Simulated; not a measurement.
How long does CCSD(T) take for C4H12GeO4?

C4H12GeO4 has 21 atoms, and is taken here as neutral and with spin multiplicity 1. A run at the CCSD(T)/def2-TZVPP level took 42 s, on one NVIDIA H100 GPU and 4 threads of an AMD EPYC 7R13 (Zen 3).

Neighbour distances: Ge–O 1.72 to 1.78 Å, C–C 1.42 to 1.49 Å, O–H 0.96 Å, C–H 1.09 to 1.26 Å. No bond of normal length joins GeH3O4 and C4H9, which come within 1.40 Å. The geometry comes from a search for a transition state. Single points, computed with an electronic-structure code. Settings: def2-TZVPP. Each one ran with one NVIDIA H100 GPU and 4 threads of an AMD EPYC 7R13 (Zen 3).

Method     Energy (hartree)  Dipole (D)  Wall time  Notes
PBE-D4     −2536.95489       2.91        3.5 s      also forces
r²SCAN-D4  −2537.54600       3.12        4.2 s      also forces
B3LYP-D4   −2537.86746       3.23        6.1 s      also forces
PBE0-D4    −2537.02099       3.24        3.7 s      also forces
ωB97M-V    −2537.49446       3.38        5.4 s      also forces
PBE-QIDH   −2536.62254       –           4.7 s
MP2        −2535.42341       –           2.7 s
CCSD(T)    −2535.53909       –           42 s

No ratio to PBE-D4 is drawn for the higher levels, because of different settings or a GPU on a shared host.

Each time is the wall time of a single run on a shared host, where other jobs can slow it. Other jobs may have used the GPU too. The program was a development build of December 2026, and later builds may differ in speed. Unless noted, its times include a search for a lower state from other starts. Results belong to these settings; their convergence is not shown here.
